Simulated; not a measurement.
# Timings for C8H20Sn: BLYP, CCSD(T) and more

C8H20Sn (SMILES C[CH2][Sn]([CH2]C)([CH2]C)[CH2]C) has 29 atoms, and is taken here as neutral and with spin multiplicity 1. A run at the CCSD(T)/def2-SVP level (238 basis functions) took 11 s, on one NVIDIA H100 GPU and 5 threads of an AMD EPYC 7R13 (Zen 3). Every run below took under a minute.

Neighbour distances: Sn–C 2.16 Å, C–C 1.52 Å, C–H 1.09 Å. Single points, run with an electronic-structure code. Settings: core potential. Hardware for each run: one NVIDIA H100 GPU and 5 threads of an AMD EPYC 7R13 (Zen 3).

| Method | Basis | Energy (hartree) | Correlation energy (hartree) | HOMO–LUMO gap (eV) | Dipole (D) | Wall time | Notes |
| --- | --- | --- | --- | --- | --- | --- | --- |
| BLYP-D4 | def2-TZVPP (578 functions) | −531.09031 | – | 5.58 | – | 6.0 s |  |
| revPBE-D4 | def2-TZVPP (578 functions) | −531.31546 | – | 5.75 | – | 6.5 s |  |
| B97M-V | def2-TZVPP (578 functions) | −531.31479 | – | 6.03 | – | 11 s |  |
| r²SCAN-D4 | def2-TZVPP (578 functions) | −531.18689 | – | 6.41 | 0.14 | 6.5 s | also forces |
| HSE06-D4 | def2-TZVPP (578 functions) | −530.90949 | – | 6.88 | – | 6.0 s |  |
| PBE0-D4 | def2-TZVPP (578 functions) | −530.93352 | – | 7.64 | – | 7.5 s |  |
| r²SCANh-D4 | def2-TZVPP (578 functions) | −531.16692 | – | 7.10 | – | 10 s |  |
| PBE-QIDH | def2-TZVPP (578 functions) | −530.68220 | – | – | – | 8.5 s | 12 frozen orbitals |
| MP2 | def2-TZVPP (578 functions) | −529.80634 | −1.76984 | – | – | 9.5 s | 12 frozen orbitals |
| RPA@PBE | def2-TZVPP (578 functions) | −530.84664 | −2.90318 | – | – | 8.6 s | 12 frozen orbitals |
| CCSD(T) | def2-SVP (238 functions) | −529.13811 | −1.45563 | – | – | 11 s | 12 frozen orbitals |

No ratio to BLYP-D4/def2-TZVPP is drawn for the higher levels, because of different settings or a GPU on a shared host.

The CCSD(T)/def2-SVP run was launched with `dft run in.yaml --threads 5 --pin off --events-out ev --progress --plain --max-ram 66560MiB --backend cuda --devices 0, --max-vram 37GiB`.

Times are wall-clock times, each measured once on a host shared with other jobs, which makes it rough. Other jobs may have used the GPU too. The times of the program are those of a development build of December 2026. Unless noted, its times include a search for a lower state from other starts. The results hold for the settings shown, and need not be converged.
